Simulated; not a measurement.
# What HF and r²SCAN cost for C4H5F3S2

C4H5F3S2 (SMILES CC(=S)CSC(F)(F)F) has 14 atoms, and is taken here as neutral and with spin multiplicity 1. A run at the r²SCAN-D4/def2-SVP level (159 basis functions) took 2.5 s, on 4 threads of an Arm Neoverse V1. Every run below took under ten seconds.

Neighbour distances: C–S 1.62 to 1.83 Å, C–F 1.33 to 1.34 Å, C–C 1.48 to 1.49 Å, C–H 1.09 Å. Single points, run with an electronic-structure code. Each run used 4 threads of an Arm Neoverse V1.
- r²SCAN-D4 (def2-SVP, 159 functions; no search from other starts): 2.5 s; energy −1250.47542 hartree
- HF (STO-3G, 58 functions): 0.30 s; energy −1232.97500 hartree

No cost ratio is given, since the runs differ in settings.

The r²SCAN-D4/def2-SVP run was launched with `dft run input.yaml --threads 4 --pin off --max-ram 7830MiB --events-out events.jsonl --progress --plain --runs-dir runs`.

Times are wall-clock times, each measured once on a shared host, where other jobs can slow it. The times of the program are those of a development build of December 2026. Unless noted, its times include a search for a lower state from other starts. The results hold for the settings shown, and need not be converged.
